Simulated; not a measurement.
C3H6BF3O at 11 levels of theory: results, times and hardware

C3H6BF3O (SMILES CC(C)=[O+][B-](F)(F)F) has 14 atoms, and is taken here as neutral and with spin multiplicity 1. A run at the CCSD(T)/def2-SVP level (142 basis functions) finished in 18 s, on 4 threads of an Intel Xeon 6975P-C (Granite Rapids). Every run below took under a minute.

Neighbour distances include: C–O 1.23 Å, B–F 1.35 to 1.37 Å, B–O 1.66 Å, C–C 1.48 Å. Single points, computed with an electronic-structure code. Each run used 4 threads of an Intel Xeon 6975P-C (Granite Rapids).

Method     Basis                       Energy (hartree)  Correlation energy (hartree)  HOMO–LUMO gap (eV)  Dipole (D)  Wall time  Notes
LDA        def2-TZVPP (332 functions)  −514.15234        –                             4.53                –           2.5 s
BLYP-D4    def2-TZVPP (332 functions)  −517.87321        –                             4.61                –           2.6 s
B97M-V     def2-TZVPP (332 functions)  −517.84832        –                             5.45                –           8.0 s
r²SCAN-D4  def2-TZVPP (332 functions)  −517.71988        –                             5.16                7.37        4.7 s      also forces
HSE06-D4   def2-TZVPP (332 functions)  −517.39859        –                             6.57                –           4.4 s
LC-ωPBE    def2-TZVPP (332 functions)  −517.65734        –                             12.60               –           3.9 s
PBE0-D4    def2-TZVPP (332 functions)  −517.42320        –                             7.37                –           4.4 s
B2PLYP     def2-TZVPP (332 functions)  −517.62521        –                             –                   –           8.0 s      8 frozen orbitals
MP2        def2-TZVPP (332 functions)  −516.97682        −1.57992                      –                   –           6.5 s      8 frozen orbitals
RPA@PBE    def2-TZVPP (332 functions)  −517.75427        −2.45135                      –                   –           8.5 s      8 frozen orbitals
CCSD(T)    def2-SVP (142 functions)    −516.08163        −1.30820                      –                   –           18 s       8 frozen orbitals

With matching settings and hardware, B2PLYP/def2-TZVPP took about 3.2 times as long as LDA/def2-TZVPP, MP2/def2-TZVPP about 2.6 times and RPA@PBE/def2-TZVPP about 3.4 times. No ratio to LDA/def2-TZVPP is drawn for r²SCAN-D4/def2-TZVPP or CCSD(T)/def2-SVP, since the runs differ in settings.

The CCSD(T)/def2-SVP run was launched with:
    dft run in.yaml --threads 4 --pin off --events-out ev --progress --plain --max-ram 11315MiB

Times are wall-clock times, each measured once on a shared host, where other jobs can slow it. The times of the program are those of a development build of December 2026. Unless noted, its times include a search for a lower state from other starts. Results belong to these settings; their convergence is not shown here.
